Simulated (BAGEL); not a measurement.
# What HF and B3LYP cost for C2HClFO

C2HClFO (SMILES [O-]C=C(F)Cl) has 6 atoms, and is taken here with a charge of −1 and with spin multiplicity 1. A run at the B3LYP/def2-SVP level (79 basis functions) took 14 s in BAGEL, on 1 thread of an Intel Xeon at 2.5 GHz (Skylake/Cascade Lake). Every run below took under a minute.

Neighbour distances include: C–Cl 1.74 Å, C–F 1.39 Å, C–O 1.25 Å, C–C 1.35 Å. Single points, run with BAGEL 1.2.2. Settings: def2-SVP (79 functions); density fitting with qzvpp-jkfit. Each run used 1 thread of an Intel Xeon at 2.5 GHz (Skylake/Cascade Lake).

| Method | Energy (hartree) | HOMO–LUMO gap (eV) | Wall time |
| --- | --- | --- | --- |
| HF | −709.72273 | 13.02 | 2.9 s |
| B3LYP | −711.73588 | 5.95 | 14 s |
| PBE0 | −711.31113 | 6.46 | 12 s |

No ratio to HF is drawn for B3LYP or PBE0, because of a very short run. The highest filled level lies above zero in at least one run, where the extra charge is then held only by the finite basis.

The B3LYP run was launched with `BAGEL_NUM_THREADS=1 BAGEL input.json > input.out`.

Each time is the wall time of a single run on a shared host, where other jobs can slow it. Results belong to these settings; their convergence is not shown here.
